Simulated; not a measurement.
# What r²SCAN and PBE0 cost for CH7Si2

CH7Si2 (SMILES C[SiH2][SiH2-]) has 10 atoms, and is taken here with a charge of −1 and with spin multiplicity 3, which need not be its ground state. A run at the PBE0/def2-TZVPD level (186 basis functions) needed 31 s, on 2 threads of an Intel Xeon at 2.7 GHz. Every run below took under a minute.

Neighbour distances: Si–Si 2.36 Å, Si–C 1.92 Å, Si–H 1.52 to 1.55 Å, C–H 1.10 Å. Single point, run with an electronic-structure code. Settings: def2-TZVPD (186 functions); unrestricted. PBE0 took 31 s on 2 threads of an Intel Xeon at 2.7 GHz. Result: energy −620.92396 hartree.

Another geometry was used too. Neighbour distances: Si–Si 2.23 Å, Si–C 1.94 Å, Si–H 1.49 Å, C–H 1.09 Å. Single point, computed with an electronic-structure code. Settings: def2-SVPD (124 functions); unrestricted; no search from other starts. r²SCAN-D4 took 4.5 s on 2 threads of an Intel Xeon at 2.7 GHz. Result: energy −620.90107 hartree.

The PBE0/def2-TZVPD run was launched with `dft run input.yaml --threads 2 --pin off --max-ram 4350MiB --events-out events.jsonl --progress --plain --runs-dir runs`.

Times are wall-clock times, each measured once on a shared host, where other jobs can slow it. The times of the program are those of a development build of December 2026. Unless noted, its times include a search for a lower state from other starts. Results belong to these settings; their convergence is not shown here.
